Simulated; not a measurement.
# How long does HSE06 take for Fe2O3?

The system is a periodic cell of composition Fe2O3. A run at the HSE06 level (120 atoms, 1×1×1 k mesh) needed 7.4 min, on one NVIDIA H100 GPU and 4 threads of an AMD EPYC 7R13 (Zen 3). Every run below took under ten minutes.

Cell: 120 atoms, space group P1, edges of 9.840, 9.840 and 13.645 Å, angles of 90°, 90° and 120°, 9.53 Å³ per atom. Single points with forces, populations and analysis of states, computed with an electronic-structure code. Settings: plane waves to 420 eV with PAW; a 1×1×1 k mesh; spin-polarised. Hardware for each run: one NVIDIA H100 GPU and 4 threads of an AMD EPYC 7R13 (Zen 3).
- PBEsol (also stress): 2.1 min; gap 0.02 eV, largest force 25.108 eV/Å, net moment 2.53 μB
- HSE06: 7.4 min; gap 1.48 eV, largest force 28.974 eV/Å, net moment 2.00 μB

No cost ratio is given, since the runs differ in settings. From PBEsol to HSE06 the gap goes from 0.02 to 1.48 eV. The forces show that the atoms are well away from equilibrium.

The HSE06 run was launched with `dft run in.yaml --threads 4 --pin off --max-ram 61750MiB --runs-dir r --events-out ev --progress --plain --backend cuda --devices 0, --max-vram 37GiB`.

Each time is the wall time of a single run on a shared host, where other jobs can slow it. Other jobs may have used the GPU too. The times of the program are those of a development build of December 2026. With spin, its times can include a search for a lower state. Gaps are read on the k mesh, which can miss the band edges. The 1×1×1 mesh is coarse, and a denser one would cost more. Results belong to these settings; their convergence is not shown here.
